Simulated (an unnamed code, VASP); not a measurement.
What r²SCAN cost for InGaP2

The system is a crystal of composition InGaP2. A relaxation of cell and atoms at the r²SCAN+rVV10 level (8 atoms, 12×12×2 k mesh) finished in 71 s in the unnamed code, on 2 threads of an AMD EPYC 7R13 (Zen 3).

Starting cell: 8 atoms, space group P6_3/mmc, edges of 3.757, 3.757 and 12.153 Å, angles of 90°, 90° and 120°, 18.57 Å³ per atom. Relaxation of cell and atoms, run with the unnamed code. Settings: plane waves to 500 eV with PAW; a 12×12×2 k mesh; no spin polarisation. r²SCAN+rVV10 took 71 s on 2 threads of an AMD EPYC 7R13 (Zen 3). Result: relaxed volume 18.80 Å³/atom, no gap.

The cell is the same as at the start above. Single point with forces, stress and fields on a grid, computed with VASP 6.6.1. Settings: plane waves to 500 eV with PAW (Ga_d, In_d, P); a 6×6×2 k mesh; no spin polarisation; PBEsol with 1 MPI rank on an AMD EPYC (Zen 5). Result: no gap, pressure 0.0 GPa.

The r²SCAN+rVV10 run was launched with:
    dft run input.yaml --threads 2 --pin off --max-ram 20275MiB --backend cpu --events-out ev --progress --plain --runs-dir out

Times are wall-clock times, each measured once on a host shared with other jobs, which makes it rough. The unnamed code was a development build of December 2026, and later builds may differ in speed. Results belong to these settings; their convergence is not shown here.
